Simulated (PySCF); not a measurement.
What B97-2 and PBE0 cost for C7H5F3O

C7H5F3O (SMILES C=CC1=C(OC(F)(F)F)C1=C) has 16 atoms, and is taken here as neutral and with spin multiplicity 1. An NMR calculation at the PBE0/pcSseg-1 level (212 basis functions) finished in 24 s in PySCF, on 2 threads of an Intel Xeon 6975P-C (Granite Rapids).

Neighbour distances: C–F 1.31 to 1.33 Å, C–O 1.33 to 1.37 Å, C–C 1.33 to 1.47 Å, C–H 1.09 Å. NMR calculations, computed with PySCF 2.14.0 (with in-house routines). Settings: density fitting. Each run used 2 threads of an Intel Xeon 6975P-C (Granite Rapids).

Method  Basis                     Mean C shielding (ppm)  Mean H shielding (ppm)  HOMO–LUMO gap (eV)  Wall time  Notes
B97-2   pcSseg-2 (466 functions)  64.4                    26.16                   4.10                77 s
PBE0    pcSseg-1 (212 functions)  66.1                    25.97                   4.40                24 s       also field gradients and a triplet excitation

No ratio is drawn from the two times, since the runs differ in settings.

Times are wall-clock times, each measured once on a shared host, where other jobs can slow it. The results hold for the settings shown, and need not be converged.
